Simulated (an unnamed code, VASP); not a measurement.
Timings for Sn2TeS: PBE, HSE06 and more

The system is a crystal of composition Sn2TeS. A run at the HSE06 level (4 atoms, 4×4×4 k mesh) needed 71 min in VASP, with 1 MPI rank on an Intel Xeon (Emerald Rapids).

Cell: 4 atoms, space group P4/mmm, edges of 4.322, 4.322 and 6.150 Å, angles of 90°, 28.72 Å³ per atom. Single points with forces and stress, run with VASP 6.6.1. Settings: no spin polarisation.

Method  Basis                      k mesh  Gap (eV)  Pressure (GPa)  Wall time  Hardware                                 Notes
PBE     PAW (S, Sn_d, Te), 500 eV  6×6×4   0.06      0.8             49 s       1 MPI rank, Intel Xeon
r²SCAN  PAW (S, Sn_d, Te), 520 eV  4×4×4   0.28      −0.3            2.1 min    1 MPI rank, AMD EPYC (Zen 5)
HSE06   PAW (S, Sn_d, Te), 400 eV  4×4×4   0.32      −0.6            71 min     1 MPI rank, Intel Xeon (Emerald Rapids)  also fields on a grid

No ratio to PBE is drawn for r²SCAN or HSE06, since the runs differ in hardware and settings. The times of r²SCAN and HSE06 include a first step with PBE, which took 27 s and 22 s.

The cell is the same as above. Single points with forces and stress, run with the unnamed code. Settings: no spin polarisation.

Method  Basis        k mesh  Gap (eV)  Pressure (GPa)  Hardware                    Notes
PBE     PAW, 420 eV  6×6×4   none      0.9             2 threads, Arm Neoverse V1  also bands on a path
r²SCAN  PAW, 500 eV  4×4×4   0.25      −0.2            4 threads, Arm Neoverse N1
HSE06   PAW, 420 eV  4×4×2   0.37      −0.1            4 threads, Arm Neoverse N1

No ratio to PBE is drawn for r²SCAN or HSE06, since the runs differ in hardware and settings.

Starting cell: 4 atoms, space group P4/mmm, edges of 4.348, 4.348 and 6.191 Å, angles of 90°, 29.26 Å³ per atom. Relaxation of cell and atoms, run with VASP 6.6.1. Settings: plane waves to 600 eV with PAW (S, Sn_d, Te); a 6×6×4 k mesh; no spin polarisation. r²SCAN took 29 min with 1 MPI rank on an Intel Xeon Platinum 8259CL (Cascade Lake). Result: relaxed volume 28.73 Å³/atom, gap 0.13 eV.

The time of r²SCAN includes a first step with PBE, which took 88 s.

Each step of the HSE06 (VASP) run was launched with:
    mpirun -np 1 vasp_std > vasp.out

Times are wall-clock times, each measured once on a shared host, where other jobs can slow it. The unnamed code was a development build of December 2026. Gaps are read on the k mesh, which can miss the band edges. The results hold for the settings shown, and need not be converged.
